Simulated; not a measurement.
C3H3FO: results and run times by method

C3H3FO has 8 atoms, and is taken here as neutral and with spin multiplicity 3, which need not be its ground state. A run at the HSE06/ANO-RCC-VTZP level (192 basis functions) took 2.5 min, on 2 threads of an AMD EPYC 9B14. Every run below took under five minutes.

Neighbour distances: C–F 1.30 Å, C–O 1.21 Å, C–C 1.49 Å, C–H 1.09 Å. Single points, computed with an electronic-structure code. Each run used 2 threads of an AMD EPYC 9B14.

Method          Basis                         Energy (hartree)  Dipole (D)  Wall time  Notes
HSE06           ANO-RCC-VTZP (192 functions)  −291.00826        2.90        2.5 min    unrestricted; also forces
r²SCANh-D3(BJ)  def2-SVP (85 functions)       −290.63831        –           2.8 s      unrestricted
ωB97X           STO-3G (28 functions)         −287.06075        1.61        2.0 s      restricted open-shell; also forces

No ratio to HSE06/ANO-RCC-VTZP is drawn for r²SCANh-D3(BJ)/def2-SVP or ωB97X/STO-3G, since the runs differ in settings.

The HSE06/ANO-RCC-VTZP run was launched with:
    dft run in.yaml --threads 2 --pin off --events-out ev --progress --plain --max-ram 4352MiB

Each time is the wall time of a single run on a host shared with other jobs, which makes it rough. The program was a development build of December 2026, and later builds may differ in speed. Unless noted, its times include a search for a lower state from other starts. Results belong to these settings; their convergence is not shown here.
